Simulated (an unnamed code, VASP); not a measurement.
# What PBE and HSE06 cost for HgI2

The system is a slab of composition HgI2. A run at the HSE06 level (3 atoms, 6×6×1 k mesh) took 57 s in the unnamed code, on one NVIDIA H100 GPU and 2 threads of an AMD EPYC 7R13 (Zen 3).

Cell: 3 atoms, edges of 4.197, 4.197 and 30.834 Å, angles of 90°, 90° and 120°. Single points with forces, stress and bands on a path, computed with the unnamed code. Settings: no spin polarisation.

| Method | Basis | k mesh | Gap (eV) | Largest force (eV/Å) | Wall time | Hardware |
| --- | --- | --- | --- | --- | --- | --- |
| PBE | PAW, 420 eV | 12×12×1 | 1.00 | 0.096 | 18 s | 2 threads, AMD EPYC 7R13 (Zen 3) |
| r²SCAN | PAW, 500 eV | 12×12×1 | 1.24 | 0.000 | 26 s | 2 threads, AMD EPYC 7R13 (Zen 3) |
| HF | PAW, 420 eV | 6×6×1 | 7.47 | 0.269 | 75 s | 1 × NVIDIA H100 + 2 threads, AMD EPYC 7R13 (Zen 3) |
| HSE06 | PAW, 420 eV | 6×6×1 | 1.76 | 0.133 | 57 s | 1 × NVIDIA H100 + 2 threads, AMD EPYC 7R13 (Zen 3) |
| PBE0 | PAW, 420 eV | 6×6×1 | 2.45 | 0.143 | 58 s | 1 × NVIDIA H100 + 2 threads, AMD EPYC 7R13 (Zen 3) |

No ratio to PBE is drawn for r²SCAN, HSE06 or PBE0, since the runs differ in hardware or settings.

Another structure of this composition, at the start: 3 atoms, edges of 4.371, 4.371 and 30.346 Å, angles of 90°, 90° and 120°. Relaxations of the atoms and part of the cell, computed with the unnamed code. Settings: a 6×6×1 k mesh; no spin polarisation. Hardware for each run: one NVIDIA H100 GPU and 2 threads of an AMD EPYC 7R13 (Zen 3).

| Method | Basis | Gap (eV) | Wall time |
| --- | --- | --- | --- |
| PBEsol | PAW, 420 eV | 1.38 | 12 s |
| r²SCAN | PAW, 500 eV | 1.68 | 7.7 s |

No cost ratio is given, since the runs differ in settings. A busy host probably lengthened the runs of PBEsol and r²SCAN.

Cell: 3 atoms, edges of 4.197, 4.197 and 30.834 Å, angles of 90°, 90° and 120°. Single points with forces and stress, computed with VASP 6.6.1. Settings: no spin polarisation. Hardware for each run: 1 MPI rank on an Intel Xeon.

| Method | Basis | k mesh | Gap (eV) | Largest force (eV/Å) |
| --- | --- | --- | --- | --- |
| PBE | PAW (Hg, I), 400 eV | 12×12×1 | 0.99 | 0.115 |
| r²SCAN | PAW (Hg, I), 440 eV | 6×6×1 | 1.22 | 0.024 |
| HSE06 | PAW (Hg, I), 400 eV | 6×6×1 | 1.75 | 0.122 |

The starting cell is the same as just above. Relaxation of the atoms and part of the cell, run with the unnamed code. Settings: plane waves to 420 eV with PAW; a 6×6×1 k mesh; no spin polarisation. HSE06 took 2.2 min on one NVIDIA H100 GPU and 2 threads of an AMD EPYC 7R13 (Zen 3). Result: gap 1.81 eV.

Each step of the HSE06 (VASP) run was launched with `mpirun -np 1 vasp_std > vasp.out`.

Times are wall-clock times, each measured once on a shared host, where other jobs can slow it. Other jobs may have used the GPU too. The unnamed code was a development build of December 2026, and later builds may differ in speed. Gaps lie between the cell's highest filled and lowest empty level on the k mesh. Results belong to these settings; their convergence is not shown here.
